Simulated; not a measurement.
# Timings for EuCuGa3: PBE, r²SCAN and more

The system is a crystal of composition EuCuGa3. A relaxation of cell and atoms at the r²SCAN level (5 atoms, 6×6×6 k mesh) needed 28 s, on 8 threads of an Intel Xeon 6975P-C (Granite Rapids).

Starting cell: 5 atoms, space group I4mm, edges of 6.155 Å, angles of 139.4°, 139.4° and 58.8°, 19.58 Å³ per atom. Relaxations of cell and atoms, run with an electronic-structure code. Further output: populations. Settings: a 6×6×6 k mesh; spin-polarised. Each run used 8 threads of an Intel Xeon 6975P-C (Granite Rapids).
- PBE (plane waves to 420 eV with PAW): 12 s; relaxed volume 19.22 Å³/atom, no gap, net moment 6.82 μB
- PBEsol (plane waves to 420 eV with PAW): 20 s; relaxed volume 18.19 Å³/atom, no gap, net moment 6.76 μB
- r²SCAN (plane waves to 500 eV with PAW): 28 s; relaxed volume 18.66 Å³/atom, no gap, net moment 6.91 μB

No ratio to PBE is drawn for r²SCAN, since the runs differ in settings.

The r²SCAN run was launched with `dft run input.yaml --threads 8 --pin off --max-ram 14336MiB --backend cpu --events-out ev --progress --plain --runs-dir out`.

Each time is the wall time of a single run on a shared host, where other jobs can slow it. The times of the program are those of a development build of December 2026. With spin, its times can include a search for a lower state. Some runs may not have reached the lowest state. Results belong to these settings; their convergence is not shown here.
